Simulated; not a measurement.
# C5H9F2N at 3 levels of theory: results, times and hardware

C5H9F2N (SMILES CC(=N)CC(F)CF) has 17 atoms, and is taken here as neutral and with spin multiplicity 1. A run at the CCSD(T)/def2-SVP level (157 basis functions) took 63 s, on 4 threads of an Arm Neoverse V1.

Neighbour distances include: C–F 1.38 to 1.40 Å, C–N 1.28 Å, C–C 1.51 to 1.53 Å, N–H 1.04 Å. Single points, run with an electronic-structure code. Hardware for each run: 4 threads of an Arm Neoverse V1.
- MP2 (def2-TZVPP, 374 functions; 8 frozen orbitals): 12 s; energy −449.61035 hartree, correlation energy −1.54148 hartree
- CCSD(T) (def2-SVP, 157 functions; 8 frozen orbitals): 63 s; energy −448.86867 hartree, correlation energy −1.32769 hartree

No ratio is drawn from the two times, since the runs differ in settings.

Another geometry was used too. Neighbour distances include: C–F 1.37 to 1.38 Å, C–N 1.26 Å, C–C 1.50 to 1.53 Å, N–H 1.02 Å. Single point, computed with an electronic-structure code. Settings: def2-SVP (157 functions); no search from other starts. r²SCAN-D4 took 2.4 s on 4 threads of an Arm Neoverse V1. Result: energy −449.78725 hartree.

The CCSD(T)/def2-SVP run was launched with `dft run input.yaml --threads 4 --pin off --max-ram 7830MiB --events-out events.jsonl --progress --plain --runs-dir runs`.

Each time is the wall time of a single run on a host shared with other jobs, which makes it rough. The times of the program are those of a development build of December 2026. Unless noted, its times include a search for a lower state from other starts. Results belong to these settings; their convergence is not shown here.
